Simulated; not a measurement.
Timings for NbH3O4: PBE, PBE0 and more

NbH3O4 has 8 atoms, and is taken here as neutral and with spin multiplicity 3, which need not be its ground state. A run at the PBE0-D4/def2-TZVP level (182 basis functions) needed 5.5 s, on 4 threads of an Arm Neoverse V2. Every run below took under ten seconds.

Neighbour distances: Nb–O 1.71 to 2.45 Å, O–O 1.48 Å, Nb–H 1.79 Å, O–H 0.97 to 0.98 Å. Single points, run with an electronic-structure code. Settings: def2-TZVP (182 functions); unrestricted; no search from other starts; core potential. Each run used 4 threads of an Arm Neoverse V2.

Method     Energy (hartree)  Wall time  Notes
PBE-D4     −359.47156        3.5 s      started from an earlier run
r²SCAN-D4  −359.62766        7.5 s      started from an earlier run
PBE0-D4    −359.38577        5.5 s

No ratio to PBE-D4 is drawn for r²SCAN-D4 or PBE0-D4, because of different settings or a start from an earlier run.

The PBE0-D4 run was launched with:
    dft run in.yaml --threads 4 --pin off --events-out ev --progress --plain --max-ram 3916MiB

Each time is the wall time of a single run on a host shared with other jobs, which makes it rough. The program was a development build of December 2026, and later builds may differ in speed. The results hold for the settings shown, and need not be converged.
